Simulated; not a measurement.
# CH5GeLiO: results and run times by method

CH5GeLiO (SMILES [Li][O][GeH2][CH3]) has 9 atoms, and is taken here as neutral and with spin multiplicity 3, which need not be its ground state. A run at the PBE0/def2-TZVPD level (193 basis functions) needed 45 s, on 2 threads of an Arm Neoverse V1. Every run below took under a minute.

Neighbour distances include: Ge–O 1.73 Å, Ge–C 1.96 Å, Li–O 1.60 Å, Ge–H 1.56 Å. Single point, computed with an electronic-structure code. Settings: def2-TZVPD (193 functions); unrestricted. PBE0 took 45 s on 2 threads of an Arm Neoverse V1. Result: energy −2200.39785 hartree.

Another geometry was used too. Neighbour distances include: Ge–O 1.70 Å, Ge–C 1.97 Å, Li–O 1.58 Å, Ge–H 1.52 Å. Single point, computed with an electronic-structure code. Settings: def2-SVP (94 functions); unrestricted; no search from other starts. r²SCAN-D4 took 20 s on 2 threads of an Arm Neoverse V1. Result: energy −2200.32820 hartree.

The PBE0/def2-TZVPD run was launched with `dft run input.yaml --threads 2 --pin off --max-ram 4350MiB --events-out events.jsonl --progress --plain --runs-dir runs`.

Times are wall-clock times, each measured once on a host shared with other jobs, which makes it rough. The program was a development build of December 2026, and later builds may differ in speed. Unless noted, its times include a search for a lower state from other starts. Results belong to these settings; their convergence is not shown here.
